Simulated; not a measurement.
# MgBeH2: results and run times by method

MgBeH2 has 4 atoms, and is taken here with a charge of +1 and with spin multiplicity 2. A run at the CCSD(T)/def2-QZVPP level (159 basis functions) needed 9.5 s, on 4 threads of an Arm Neoverse V2. Every run below took under ten seconds.

Neighbour distances: Mg–Be 2.57 Å, Mg–H 1.71 to 2.01 Å, Be–H 1.42 Å. Single points, run with an electronic-structure code.

| Method | Basis | Energy (hartree) | Correlation energy (hartree) | Wall time | Hardware | Notes |
| --- | --- | --- | --- | --- | --- | --- |
| PBE | 6-31G (26 functions) | −215.45777 | – | 0.76 s | 1 thread, Arm Neoverse V2 | unrestricted |
| r²SCAN | 6-31G (26 functions) | −215.58321 | – | 1.8 s | 1 thread, Arm Neoverse V2 | unrestricted |
| HF | 6-31G (26 functions) | −215.04625 | – | 0.18 s | 1 thread, Arm Neoverse V2 | unrestricted |
| B3LYP | 6-31G (26 functions) | −215.65355 | – | 0.99 s | 1 thread, Arm Neoverse V2 | unrestricted |
| HSE06 | 6-31G (26 functions) | −215.47730 | – | 0.96 s | 1 thread, Arm Neoverse V2 | unrestricted |
| ωB97M-V | 6-31G (26 functions) | −215.58753 | – | 5.5 s | 1 thread, Arm Neoverse V2 | unrestricted |
| B2PLYP | 6-31G (26 functions) | −215.47515 | – | 0.90 s | 1 thread, Arm Neoverse V2 | 6 frozen orbitals; unrestricted |
| RPA@PBE | 6-31G (26 functions) | −215.13963 | −0.10689 | 1.1 s | 1 thread, Arm Neoverse V2 | 6 frozen orbitals; unrestricted |
| SC-NEVPT2(3,3) | def2-mTZVP (31 functions) | −215.18635 | – | 0.39 s | 1 thread, Arm Neoverse V2 | frozen core; restricted open-shell; also forces |
| CCSD(T) | 6-31G (26 functions) | −215.09648 | −0.05023 | 0.57 s | 1 thread, Arm Neoverse V2 | 6 frozen orbitals; unrestricted |
| CCSD(T) | def2-QZVPP (159 functions) | −215.17625 | −0.08661 | 9.5 s | 4 threads, Arm Neoverse V2 | 6 frozen orbitals; unrestricted |
| CCSDT(Q) | 6-31G (26 functions) | −215.09683 | −0.05058 | 1.6 s | 1 thread, Arm Neoverse V2 | 6 frozen orbitals; unrestricted |
| CCSDTQ | 6-31G (26 functions) | −215.09683 | −0.05058 | 7.0 s | 1 thread, Arm Neoverse V2 | 6 frozen orbitals; unrestricted |
| full CI | 6-31G (26 functions) | −215.09683 | – | 0.93 s | 1 thread, Arm Neoverse V2 | 6 frozen orbitals; restricted open-shell |

No ratio to PBE/6-31G is drawn for the higher levels, because of different hardware or settings or searches for a lower state. CCSDTQ/6-31G lies 0.35 millihartree below CCSD(T)/6-31G.

The CCSD(T)/def2-QZVPP run was launched with `dft run in.yaml --threads 4 --pin off --events-out ev --progress --plain --max-ram 9574MiB`.

Times are wall-clock times, each measured once on a host shared with other jobs, which makes it rough. The program was a development build of December 2026, and later builds may differ in speed. Unless noted, its times include a search for a lower state from other starts. The results hold for the settings shown, and need not be converged.
